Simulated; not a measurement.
What HF and r²SCAN cost for C2H12SSi3

C2H12SSi3 (SMILES [SiH3]C[SiH2]CS[SiH3]) has 18 atoms, and is taken here as neutral and with spin multiplicity 1. A run at the r²SCAN-D4/def2-SVP level (160 basis functions) needed 2.8 s, on 4 threads of an Arm Neoverse V1. Every run below took under ten seconds.

Neighbour distances include: Si–S 2.13 Å, C–S 1.83 Å, Si–C 1.90 Å, Si–H 1.45 to 1.47 Å. Single points, computed with an electronic-structure code. Each one ran with 4 threads of an Arm Neoverse V1.

Method     Basis                     Energy (hartree)  Wall time  Notes
r²SCAN-D4  def2-SVP (160 functions)  −1349.50270       2.8 s      no search from other starts
HF         STO-3G (58 functions)     −1331.84479       0.24 s

No cost ratio is given, since the runs differ in settings.

The r²SCAN-D4/def2-SVP run was launched with:
    dft run input.yaml --threads 4 --pin off --max-ram 7830MiB --events-out events.jsonl --progress --plain --runs-dir runs

Times are wall-clock times, each measured once on a shared host, where other jobs can slow it. The program was a development build of December 2026, and later builds may differ in speed. Unless noted, its times include a search for a lower state from other starts. Results belong to these settings; their convergence is not shown here.
